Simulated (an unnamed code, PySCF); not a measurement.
# CH3F3OTi at 14 levels of theory: results, times and hardware

CH3F3OTi (SMILES C[O][Ti]([F])([F])[F]) has 9 atoms, and is taken here as neutral and with spin multiplicity 1. A run at the CCSD(T)/def2-TZVPP level (261 basis functions) finished in 9.3 min in the unnamed code, on 4 threads of an Arm Neoverse V1.

Neighbour distances: Ti–F 1.76 Å, Ti–O 1.73 Å, C–O 1.39 Å, C–H 1.09 Å. Single points, computed with the unnamed code. Each one ran with 4 threads of an Arm Neoverse V1.

| Method | Basis | Energy (hartree) | Correlation energy (hartree) | HOMO–LUMO gap (eV) | Dipole (D) | Wall time | Notes |
| --- | --- | --- | --- | --- | --- | --- | --- |
| BLYP-D4 | def2-TZVPP (261 functions) | −1264.61306 | – | 4.88 | – | 3.1 s |  |
| revPBE-D4 | def2-TZVPP (261 functions) | −1264.39106 | – | 4.92 | – | 2.8 s |  |
| B97M-V | def2-TZVPP (261 functions) | −1264.25803 | – | 5.35 | – | 15 s |  |
| r²SCAN-D4 | def2-TZVPP (261 functions) | −1264.40369 | – | 5.28 | 3.47 | 7.0 s | also forces |
| HSE06-D4 | def2-TZVPP (261 functions) | −1263.95578 | – | 6.63 | – | 4.4 s |  |
| PBE0-D4 | def2-TZVPP (261 functions) | −1263.98187 | – | 7.42 | – | 4.3 s |  |
| r²SCAN0-D4 | def2-TZVPP (261 functions) | −1264.29676 | – | 7.70 | – | 7.5 s |  |
| B2PLYP | def2-TZVPP (261 functions) | −1264.19902 | – | – | – | 8.5 s | 10 frozen orbitals |
| MP2 | def2-QZVPP (468 functions) | −1263.40913 | −1.73004 | – | – | 26 s | 10 frozen orbitals |
| RPA@PBE | def2-TZVPP (261 functions) | −1263.93748 | −2.43720 | – | – | 9.5 s | 10 frozen orbitals |
| CCSD(T) | def2-TZVPP (261 functions) | −1263.30923 | −1.66451 | – | – | 9.3 min | 10 frozen orbitals |

At the same numerical settings on the same kind of machine, B2PLYP/def2-TZVPP took about 2.8 times as long as BLYP-D4/def2-TZVPP, RPA@PBE/def2-TZVPP about 3.1 times and CCSD(T)/def2-TZVPP about 180 times. No ratio to BLYP-D4/def2-TZVPP is drawn for r²SCAN-D4/def2-TZVPP or MP2/def2-QZVPP, since the runs differ in settings.

Another geometry was used too. Neighbour distances: Ti–F 1.76 Å, Ti–O 1.73 Å, C–O 1.40 Å, C–H 1.09 Å. Single points, run with PySCF 2.14.0. Settings: density fitting. Each run used 2 threads of an AMD EPYC 7R43 (Zen 3).

| Method | Basis | Energy (hartree) | Correlation energy (hartree) | HOMO–LUMO gap (eV) | Dipole (D) | Notes |
| --- | --- | --- | --- | --- | --- | --- |
| PBE-D4 | def2-TZVPP (261 functions) | −1263.98781 | – | 4.90 | 3.45 |  |
| r²SCAN-D4 | def2-TZVPP (261 functions) | −1264.40368 | – | 5.28 | 3.49 |  |
| B3LYP-D4 | def2-TZVPP (261 functions) | −1264.63042 | – | 6.87 | 3.54 |  |
| PBE-QIDH | def2-TZVPP (261 functions) | −1263.80926 | – | – | – | 10 frozen orbitals |
| MP2 | def2-TZVPP (261 functions) | −1263.23762 | −1.59317 | – | – | 10 frozen orbitals |
| CCSD(T) | def2-SVP (116 functions) | −1262.25463 | −1.25754 | – | – | 10 frozen orbitals |

The CCSD(T)/def2-TZVPP run was launched with `dft run in.yaml --threads 4 --pin off --events-out ev --progress --plain --max-ram 11315MiB`.

Each time is the wall time of a single run on a host shared with other jobs, which makes it rough. The unnamed code was a development build of December 2026, and later builds may differ in speed. Unless noted, its times include a search for a lower state from other starts. Results belong to these settings; their convergence is not shown here.
